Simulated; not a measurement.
# What r²SCAN and PBE0 cost for TaNH4F4

TaNH4F4 has 10 atoms, and is taken here as neutral and with spin multiplicity 1. A geometry optimisation at the PBE0/def2-SVP level (122 basis functions) needed 45 s, on 4 threads of an Arm Neoverse V2. Every run below took under a minute.

Neighbour distances at the start: Ta–F 1.86 to 1.88 Å, Ta–N 2.08 Å, N–H 1.02 Å, H–H 0.72 Å. No bond of normal length joins TaNH2F4 and H2, which come within 2.27 Å. Geometry optimisation, computed with an electronic-structure code. Settings: def2-SVP (122 functions); core potential. PBE0 took 45 s on 4 threads of an Arm Neoverse V2. Result: energy −513.01949 hartree, dipole 2.66 D.

Neighbour distances at the start: Ta–F 1.88 to 1.91 Å, Ta–N 1.95 Å, N–H 1.02 Å, H–H 0.72 Å. No bond of normal length joins TaNH2F4 and H2, which come within 2.13 Å. Geometry optimisation, run with an electronic-structure code. Settings: def2-SVP (122 functions); core potential. r²SCAN-D4 took 29 s on 4 threads of an Arm Neoverse V2. Result: energy −513.32719 hartree, dipole 2.30 D.

The PBE0 run was launched with `dft run input.yaml --threads 4 --pin off --max-ram 5120MiB --backend cpu --events-out ev --progress --plain --runs-dir out`.

Each time is the wall time of a single run on a shared host, where other jobs can slow it. The program was a development build of December 2026, and later builds may differ in speed. Unless noted, its times include a search for a lower state from other starts. Results belong to these settings; their convergence is not shown here.
